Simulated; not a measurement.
# The cost of calculations on YbAg

The system is a periodic cell of composition YbAg. A run at the r²SCAN level (32 atoms, 3×3×3 k mesh) took 2.3 min, on 8 threads of an Arm Neoverse V1.

Cell: 32 atoms, space group Pnma, edges of 9.593, 9.593 and 11.068 Å, angles of 109.6°, 109.6° and 103°, 26.11 Å³ per atom. Single point with forces and stress, computed with an electronic-structure code. Settings: plane waves to 420 eV with PAW; a 3×3×3 k mesh; no spin polarisation. PBE took 32 s on 8 threads of an Intel Xeon Platinum 8259CL (Cascade Lake). Result: no gap, pressure 0.0 GPa, largest force 0.010 eV/Å.

Another cell: 32 atoms, space group Pnma, edges of 9.492, 9.492 and 10.927 Å, angles of 109.6°, 109.6° and 103.2°, 25.22 Å³ per atom. Single point with forces, stress and fields on a grid, run with an electronic-structure code. Settings: plane waves to 500 eV with PAW; a 3×3×3 k mesh; no spin polarisation. r²SCAN took 2.3 min on 8 threads of an Arm Neoverse V1. Result: no gap, pressure 0.0 GPa, largest force 0.012 eV/Å.

The r²SCAN run was launched with `dft run input.yaml --threads 8 --pin off --max-ram 14336MiB --backend cpu --events-out ev --progress --plain --runs-dir out`.

Times are wall-clock times, each measured once on a shared host, where other jobs can slow it. The program was a development build of December 2026, and later builds may differ in speed. The results hold for the settings shown, and need not be converged.
